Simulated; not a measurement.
# C4H3F3: results and run times by method

C4H3F3 (SMILES FC(F)C1=CC1F) has 10 atoms, and is taken here as neutral and with spin multiplicity 1. A run at the r²SCAN-D4/def2-SVP level (113 basis functions) took 3.6 s, on 2 threads of an Arm Neoverse N1. Every run below took under ten seconds.

Neighbour distances: C–F 1.35 to 1.38 Å, C–C 1.31 to 1.48 Å, C–H 1.06 to 1.10 Å. Single points, computed with an electronic-structure code. Each run used 2 threads of an Arm Neoverse N1.
- r²SCAN-D4 (def2-SVP, 113 functions; no search from other starts): 3.6 s; energy −453.09619 hartree
- HF (STO-3G, 38 functions): 0.34 s; energy −445.34822 hartree

No ratio is drawn from the two times, since the runs differ in settings.

The r²SCAN-D4/def2-SVP run was launched with `dft run input.yaml --threads 2 --pin off --max-ram 4350MiB --events-out events.jsonl --progress --plain --runs-dir runs`.

Each time is the wall time of a single run on a host shared with other jobs, which makes it rough. The times of the program are those of a development build of December 2026. Unless noted, its times include a search for a lower state from other starts. Results belong to these settings; their convergence is not shown here.
